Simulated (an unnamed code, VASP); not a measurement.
How long does r²SCAN take for CsPbBr3?

The system is a crystal of composition CsPbBr3. A relaxation of cell and atoms at the r²SCAN+rVV10 level (10 atoms, 6×6×4 k mesh) finished in 35 s in the unnamed code, on 4 threads of an AMD EPYC 9R45 (Zen 5).

Starting cell: 10 atoms, space group P6_3/mmc, edges of 7.849, 7.849 and 7.309 Å, angles of 90°, 90° and 120°, 39.00 Å³ per atom. Relaxation of cell and atoms, run with the unnamed code. Settings: plane waves to 500 eV with PAW; a 6×6×4 k mesh; no spin polarisation. r²SCAN+rVV10 took 35 s on 4 threads of an AMD EPYC 9R45 (Zen 5). Result: relaxed volume 38.80 Å³/atom, gap 2.71 eV.

The cell is the same as at the start above. Single point with forces, stress and fields on a grid, computed with VASP 6.6.1. Settings: plane waves to 500 eV with PAW (Br, Cs_sv, Pb_d); a 6×6×6 k mesh; no spin polarisation; PBEsol. Result: gap 2.45 eV, pressure 0.0 GPa.

The r²SCAN+rVV10 run was launched with:
    dft run input.yaml --threads 4 --pin off --max-ram 4608MiB --backend cpu --events-out ev --progress --plain --runs-dir out

Times are wall-clock times, each measured once on a host shared with other jobs, which makes it rough. The unnamed code was a development build of December 2026, and later builds may differ in speed. Gaps are read on the k mesh, which can miss the band edges. The results hold for the settings shown, and need not be converged.
